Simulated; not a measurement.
Timings for C4H10Si: PBE, CCSD(T) and more

C4H10Si (SMILES CC=CC[SiH3]) has 15 atoms, and is taken here as neutral and with spin multiplicity 1. A run at the CCSD(T)/def2-TZVPP level (306 basis functions) finished in 6.8 min, on 4 threads of an Intel Xeon at 2.6 GHz. Every run below took under ten minutes.

Neighbour distances: Si–C 1.88 Å, C–C 1.33 to 1.49 Å, Si–H 1.49 Å, C–H 1.09 Å. Single points, run with an electronic-structure code. Each run used 4 threads of an Intel Xeon at 2.6 GHz.

Method     Basis                       Energy (hartree)  Correlation energy (hartree)  HOMO–LUMO gap (eV)  Dipole (D)  Wall time  Notes
PBE-D4     def2-TZVPP (306 functions)  −447.60899        –                             5.12                0.74        3.1 s      also forces
r²SCAN-D4  def2-TZVPP (306 functions)  −447.85292        –                             5.54                0.73        4.9 s      also forces
B3LYP-D4   def2-TZVPP (306 functions)  −448.03238        –                             6.77                0.70        6.0 s      also forces
PBE0-D4    def2-TZVPP (306 functions)  −447.66645        –                             7.18                –           3.7 s
ωB97X-V    def2-TZVPP (306 functions)  −447.88945        –                             11.59               –           9.0 s
B2PLYP     def2-TZVPP (306 functions)  −447.70376        –                             –                   –           7.0 s      9 frozen orbitals
MP2        def2-QZVPP (598 functions)  −447.15052        −0.85938                      –                   –           32 s       9 frozen orbitals
CCSD(T)    def2-TZVPP (306 functions)  −447.17937        −0.90457                      –                   –           6.8 min    9 frozen orbitals

At the same numerical settings on the same kind of machine, r²SCAN-D4/def2-TZVPP took about 1.6 times as long as PBE-D4/def2-TZVPP, and B3LYP-D4/def2-TZVPP about 1.9 times. No ratio to PBE-D4/def2-TZVPP is drawn for the other higher levels, since the runs differ in settings.

The CCSD(T)/def2-TZVPP run was launched with:
    dft run in.yaml --threads 4 --pin off --events-out ev --progress --plain --max-ram 10444MiB

Each time is the wall time of a single run on a shared host, where other jobs can slow it. The program was a development build of December 2026, and later builds may differ in speed. Unless noted, its times include a search for a lower state from other starts. Results belong to these settings; their convergence is not shown here.
